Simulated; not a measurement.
# Timings for CH4BGa: PBE, PBE0 and more

CH4BGa has 7 atoms, and is taken here with a charge of −1 and with spin multiplicity 2. A run at the PBE0/cc-pVTZ level (159 basis functions) finished in 11 s, on 2 threads of an Intel Xeon Platinum 8488C (Sapphire Rapids). Every run below took under a minute.

Neighbour distances: Ga–C 2.10 Å, B–C 1.50 Å, C–H 1.10 Å, B–H 1.20 Å. Single points with forces, computed with an electronic-structure code. Each run used 2 threads of an Intel Xeon Platinum 8488C (Sapphire Rapids).

| Method | Basis | Energy (hartree) | Wall time | Notes |
| --- | --- | --- | --- | --- |
| PBE-D3(BJ) | pcseg-2 (159 functions) | −1989.88414 | 6.0 s | restricted open-shell |
| HF | cc-pVTZ-DK (159 functions) | −2007.09599 | 2.4 s | unrestricted; no search from other starts |
| PBE0 | cc-pVTZ (159 functions) | −1989.91370 | 11 s | unrestricted |

No ratio to PBE-D3(BJ)/pcseg-2 is drawn for PBE0/cc-pVTZ, since the runs differ in settings.

The PBE0/cc-pVTZ run was launched with `dft run in.yaml --threads 2 --pin off --events-out ev --progress --plain --max-ram 4352MiB`.

Times are wall-clock times, each measured once on a host shared with other jobs, which makes it rough. The program was a development build of December 2026, and later builds may differ in speed. Unless noted, its times include a search for a lower state from other starts. The results hold for the settings shown, and need not be converged.
